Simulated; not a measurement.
# The cost of calculations on MoSi48C47

The system is a supercell of composition MoSi48C47 with a charge of +1 per cell. A run at the HSE06 level (96 atoms, 1×1×1 shifted k mesh) took 47 s, on one NVIDIA GB300 GPU and 8 threads of an Arm Neoverse V2.

Cell: 96 atoms, edges of 9.234, 10.663 and 10.076 Å, angles of 90°, 10.33 Å³ per atom. Single point with forces, populations and analysis of states, computed with an electronic-structure code. Settings: plane waves to 420 eV with PAW; a 1×1×1 shifted k mesh; spin-polarised; symmetry off. HSE06 took 47 s on one NVIDIA GB300 GPU and 8 threads of an Arm Neoverse V2. Result: largest force 0.598 eV/Å.

At one k point in this cell, the results of HSE06 may be off. The forces show that the atoms are well away from equilibrium.

Starting cell: 96 atoms, edges of 9.234, 10.663 and 10.076 Å, angles of 90°, 10.33 Å³ per atom. Its atoms' positions may differ from those above. Relaxation of the atoms, run with an electronic-structure code. Further output: populations. Settings: plane waves to 420 eV with PAW; a 1×1×1 shifted k mesh; spin-polarised; symmetry off. PBEsol took 28 s on one NVIDIA GB300 GPU and 8 threads of an Arm Neoverse V2. Result: gap 0.43 eV, net moment 1.00 μB.

The HSE06 run was launched with `dft run in.yaml --threads 8 --pin off --max-ram 118750MiB --runs-dir r --events-out ev --progress --plain --backend cuda --devices 0,`.

Times are wall-clock times, each measured once on a host shared with other jobs, which makes it rough. Other jobs may have used the GPU too. The program was a development build of December 2026, and later builds may differ in speed. With spin, its times can include a search for a lower state. Gaps lie between the cell's highest filled and lowest empty level on the k mesh. Some runs may not have reached the lowest state. Results belong to these settings; their convergence is not shown here.
